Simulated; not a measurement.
# Timings for In63CP64: PBE, HSE06 and more

The system is a supercell of composition In63CP64. A run at the HSE06 level (128 atoms, 1×1×1 shifted k mesh) needed 4.8 min, on one NVIDIA H100 GPU and 4 threads of an AMD EPYC 7R13 (Zen 3), building on an earlier run.

Cell: 128 atoms, edges of 16.711 Å, angles of 60°, 25.78 Å³ per atom. Single points with forces, computed with an electronic-structure code. Settings: spin-polarised; total moment held. Hardware for each run: one NVIDIA H100 GPU and 4 threads of an AMD EPYC 7R13 (Zen 3).

| Method | Basis | k mesh | Gap (eV) | Largest force (eV/Å) | Net moment (μB) | Wall time | Notes |
| --- | --- | --- | --- | --- | --- | --- | --- |
| PBE | PAW (an earlier set), 420 eV | 2×2×2 shifted | none | 0.152 | 1.00 | 1.7 min | started from an earlier run; also populations, field gradients and analysis of states |
| r²SCAN | PAW (an earlier set), 500 eV | 2×2×2 shifted | none | 0.337 | 1.00 | 56 s |  |
| HSE06 | PAW (an earlier set), 420 eV | 1×1×1 shifted | – | 0.064 | – | 4.8 min | started from an earlier run; also populations, field gradients and analysis of states |

No ratio to PBE is drawn for r²SCAN or HSE06, since the runs differ in settings. At one k point in this cell, the results of HSE06 may be off.

Each time is the wall time of a single run on a host shared with other jobs, which makes it rough. Other jobs may have used the GPU too. The program was a development build of December 2026, and later builds may differ in speed. With spin, its times can include a search for a lower state. Results belong to these settings; their convergence is not shown here.
